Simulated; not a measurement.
# MoSe2: results and run times by method

The system is a crystal of composition MoSe2. A run at the HSE06 level (6 atoms, 4×4×4 k mesh) needed 53 s, on 4 threads of an Arm Neoverse V1.

Cell: 6 atoms, space group I4_1/amd, edges of 6.514 Å, angles of 134.7°, 134.7° and 65.9°, 22.90 Å³ per atom. Single points with forces and stress, computed with an electronic-structure code. Settings: no spin polarisation.

| Method | Basis | k mesh | Gap (eV) | Pressure (GPa) | Largest force (eV/Å) | Wall time | Hardware | Notes |
| --- | --- | --- | --- | --- | --- | --- | --- | --- |
| PBE | PAW, 420 eV | 6×6×6 | none | 1.4 | 0.071 | 3.8 s | 4 threads, Arm Neoverse V1 |  |
| r²SCAN | PAW, 500 eV | 8×8×8 | none | 0.1 | 0.004 | 20 s | 2 threads, AMD EPYC 7R13 (Zen 3) | also bands on a path |
| HSE06 | PAW, 420 eV | 4×4×4 | none | −2.1 | 0.357 | 53 s | 4 threads, Arm Neoverse V1 |  |

No ratio to PBE is drawn for r²SCAN or HSE06, since the runs differ in hardware or settings.

Starting cell: 6 atoms, space group I4_1/amd, edges of 6.640 Å, angles of 135.5°, 135.5° and 64.7°, 23.60 Å³ per atom. Relaxation of cell and atoms, run with an electronic-structure code. Settings: plane waves to 500 eV with PAW; a 6×6×6 k mesh; no spin polarisation. r²SCAN took 53 s on 2 threads of an AMD EPYC 7R13 (Zen 3). Result: relaxed volume 22.90 Å³/atom, no gap.

The HSE06 run was launched with `dft run input.yaml --threads 4 --pin off --max-ram 4608MiB --backend cpu --events-out ev --progress --plain --runs-dir out`.

Times are wall-clock times, each measured once on a shared host, where other jobs can slow it. The times of the program are those of a development build of December 2026. Results belong to these settings; their convergence is not shown here.
